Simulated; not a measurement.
# How long does B2PLYP take for CH5AlOSi?

CH5AlOSi has 9 atoms, and is taken here with a charge of +1 and with spin multiplicity 2. A run at the B2PLYP/cc-pVTZ level (198 basis functions) took 37 s, on 2 threads of an Arm Neoverse V1.

Neighbour distances include: Al–Si 2.28 Å, Si–O 1.68 Å, Al–O 1.74 Å, Si–C 1.86 Å. Single point, run with an electronic-structure code. Settings: cc-pVTZ (198 functions); unrestricted. B2PLYP (12 frozen orbitals) took 37 s on 2 threads of an Arm Neoverse V1. Result: energy −647.74332 hartree.

Another geometry was used too. Neighbour distances include: Al–Si 2.39 Å, Si–O 1.86 Å, Al–O 1.41 Å, Si–C 1.81 Å. The geometry need not be a minimum. Single point with forces, computed with an electronic-structure code. Settings: STO-3G (33 functions); unrestricted. CAM-B3LYP took 1.6 s on 2 threads of an Arm Neoverse V1. Result: energy −640.03373 hartree.

The B2PLYP/cc-pVTZ run was launched with `dft run in.yaml --threads 2 --pin off --events-out ev --progress --plain --max-ram 4352MiB`.

Each time is the wall time of a single run on a host shared with other jobs, which makes it rough. The program was a development build of December 2026, and later builds may differ in speed. Unless noted, its times include a search for a lower state from other starts. Results belong to these settings; their convergence is not shown here.
